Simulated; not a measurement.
The cost of calculations on C5H9AuO2

C5H9AuO2 has 17 atoms, and is taken here as neutral and with spin multiplicity 1. A run at the RPA@PBE/def2-TZVP level (311 basis functions) finished in 5.5 s, on 4 threads of an AMD EPYC 9R45 (Zen 5), building on an earlier run. Every run below took under ten seconds.

Neighbour distances include: Au–O 2.14 Å, Au–C 2.03 Å, C–O 1.27 Å, C–C 1.40 Å. Single points, run with an electronic-structure code. Settings: def2-TZVP (311 functions); no search from other starts; core potential; started from an earlier run. Each run used 4 threads of an AMD EPYC 9R45 (Zen 5).

Method        Energy (hartree)  Correlation energy (hartree)  HOMO–LUMO gap (eV)  Dipole (D)  Wall time  Notes
LDA           −479.19173        –                             3.35                –           1.0 s
PBE-D4        −481.90811        –                             3.39                0.92        1.9 s      also forces
r²SCAN-D4     −482.14552        –                             3.73                –           2.6 s
CAM-B3LYP-D4  −482.06040        –                             7.72                –           2.9 s
PBE0-D4       −481.86399        –                             5.37                –           3.0 s
r²SCAN0-D4    −482.02307        –                             5.61                –           3.5 s
MP2           −480.94893        −1.77614                      –                   –           3.1 s      7 frozen orbitals
RPA@PBE       −481.72280        −2.66380                      –                   –           5.5 s      7 frozen orbitals

No ratio to PBE-D4 is drawn for the higher levels, since the runs differ in settings.

The RPA@PBE run was launched with:
    dft run in.yaml --threads 4 --pin off --events-out ev --progress --plain --max-ram 4787MiB

Each time is the wall time of a single run on a shared host, where other jobs can slow it. The program was a development build of December 2026, and later builds may differ in speed. Results belong to these settings; their convergence is not shown here.
